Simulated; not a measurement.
# What PBE and r²SCAN cost for ZnSe

The system is a periodic cell of composition ZnSe. A run at the r²SCAN level (128 atoms, 1×1×1 shifted k mesh) finished in 30 s, on one NVIDIA GB300 GPU and 8 threads of an Arm Neoverse V2. Every run below took under a minute.

Cell: 128 atoms, space group P1, edges of 16.364 Å, angles of 60°, 24.21 Å³ per atom. Single points with forces, populations and analysis of states, run with an electronic-structure code. Settings: a 1×1×1 shifted k mesh; no spin polarisation; symmetry off. Each one ran with one NVIDIA GB300 GPU and 8 threads of an Arm Neoverse V2.

| Method | Basis | Gap (eV) | Largest force (eV/Å) | Wall time |
| --- | --- | --- | --- | --- |
| PBE | PAW, 420 eV | 1.42 | 1.863 | 21 s |
| r²SCAN | PAW, 500 eV | 1.91 | 1.846 | 30 s |

No cost ratio is given, since the runs differ in settings. The forces show that the atoms are well away from equilibrium.

Times are wall-clock times, each measured once on a shared host, where other jobs can slow it. Other jobs may have used the GPU too. The program was a development build of December 2026, and later builds may differ in speed. Gaps are read on the k mesh, which can miss the band edges. Results belong to these settings; their convergence is not shown here.
